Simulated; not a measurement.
# Timings for ZnGaGeH3: HF and r²SCAN

ZnGaGeH3 has 6 atoms, and is taken here as neutral and with spin multiplicity 1. A run at the r²SCAN-D4/def2-SVP level (110 basis functions) needed 2.6 s, on 2 threads of an Arm Neoverse V2. Every run below took under ten seconds.

Neighbour distances: Zn–Ge 2.37 Å, Ge–H 1.64 Å. No bond of normal length joins Ga, ZnGeH2 and H, which come within 2.08 Å. Single points, computed with an electronic-structure code. Each one ran with 2 threads of an Arm Neoverse V2.
- r²SCAN-D4 (def2-SVP, 110 functions; no search from other starts): 2.6 s; energy −5782.18545 hartree, HOMO–LUMO gap 2.09 eV
- HF (STO-3G, 57 functions): 8.4 s; energy −5711.42993 hartree

No ratio is drawn from the two times, since the runs differ in settings.

The r²SCAN-D4/def2-SVP run was launched with `dft run input.yaml --threads 2 --pin off --max-ram 4350MiB --events-out events.jsonl --progress --plain --runs-dir runs`.

Each time is the wall time of a single run on a shared host, where other jobs can slow it. The program was a development build of December 2026, and later builds may differ in speed. Unless noted, its times include a search for a lower state from other starts. The results hold for the settings shown, and need not be converged.
